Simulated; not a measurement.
# How long does r²SCAN take for C3H7BO?

C3H7BO (SMILES BC1(O)CC1) has 12 atoms, and is taken here as neutral and with spin multiplicity 1. A run at the r²SCAN-D4/def2-SVP level (105 basis functions) finished in 2.7 s, on 2 threads of an Intel Xeon at 2.5 GHz (Skylake/Cascade Lake). Every run below took under ten seconds.

Neighbour distances include: C–O 1.42 Å, C–C 1.48 to 1.54 Å, B–C 1.53 Å, O–H 0.96 Å. Single points, run with an electronic-structure code. Each one ran with 2 threads of an Intel Xeon at 2.5 GHz (Skylake/Cascade Lake).

| Method | Basis | Energy (hartree) | HOMO–LUMO gap (eV) | Wall time | Notes |
| --- | --- | --- | --- | --- | --- |
| r²SCAN-D4 | def2-SVP (105 functions) | −218.24675 | 3.92 | 2.7 s | no search from other starts |
| HF | STO-3G (32 functions) | −214.44200 | – | 0.38 s |  |

No ratio is drawn from the two times, since the runs differ in settings.

The r²SCAN-D4/def2-SVP run was launched with `dft run input.yaml --threads 2 --pin off --max-ram 5220MiB --events-out events.jsonl --progress --plain --runs-dir runs`.

Times are wall-clock times, each measured once on a host shared with other jobs, which makes it rough. The program was a development build of December 2026, and later builds may differ in speed. Unless noted, its times include a search for a lower state from other starts. The results hold for the settings shown, and need not be converged.
